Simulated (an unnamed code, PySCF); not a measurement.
What PBE and CCSD(T) cost for C3H5

C3H5 (SMILES C=[C-]C) has 8 atoms, and is taken here with a charge of −1 and with spin multiplicity 1. A run at the CCSD(T)/def2-TZVPPD level (196 basis functions) needed 60 s in the unnamed code, on 2 threads of an Arm Neoverse V1.

Neighbour distances: C–C 1.34 to 1.51 Å, C–H 1.09 to 1.12 Å. Single points, run with PySCF 2.14.0. Each one ran with 4 threads of an Intel Xeon at 2.5 GHz (Skylake/Cascade Lake).

Method   Basis                        Energy (hartree)  Correlation energy (hartree)  HOMO–LUMO gap (eV)
PBE      def2-TZVPD (156 functions)   −117.12254        –                             2.17
B3LYP    aug-cc-pVTZ (253 functions)  −117.29964        –                             2.15
PBE0     def2-TZVPD (156 functions)   −117.13404        –                             3.68
MP2      aug-cc-pVTZ (253 functions)  −117.02949        −0.58514                      –
CCSD(T)  aug-cc-pVDZ (114 functions)  −116.92943        −0.51284                      –

The highest filled level lies above zero in at least one run, where the extra charge is then held only by the finite basis.

Neighbour distances: C–C 1.34 to 1.51 Å, C–H 1.09 to 1.12 Å. Single points, computed with the unnamed code. Settings: def2-TZVPPD (196 functions). Each run used 2 threads of an Arm Neoverse V1.

Method     Energy (hartree)  Correlation energy (hartree)  Wall time  Notes
PBE-D4     −117.12899        –                             2.4 s
r²SCAN-D4  −117.21100        –                             4.5 s
ωB97M-V    −117.22139        –                             11 s
CCSD(T)    −117.02366        −0.57835                      60 s       3 frozen orbitals

With matching settings and hardware, r²SCAN-D4 took about 1.9 times as long as PBE-D4, ωB97M-V about 4.4 times and CCSD(T) about 25 times.

The CCSD(T)/def2-TZVPPD run was launched with:
    dft run in.yaml --threads 2 --pin off --events-out ev --progress --plain --max-ram 4352MiB

Times are wall-clock times, each measured once on a host shared with other jobs, which makes it rough. The times of the unnamed code are those of a development build of December 2026. Unless noted, its times include a search for a lower state from other starts. The results hold for the settings shown, and need not be converged.
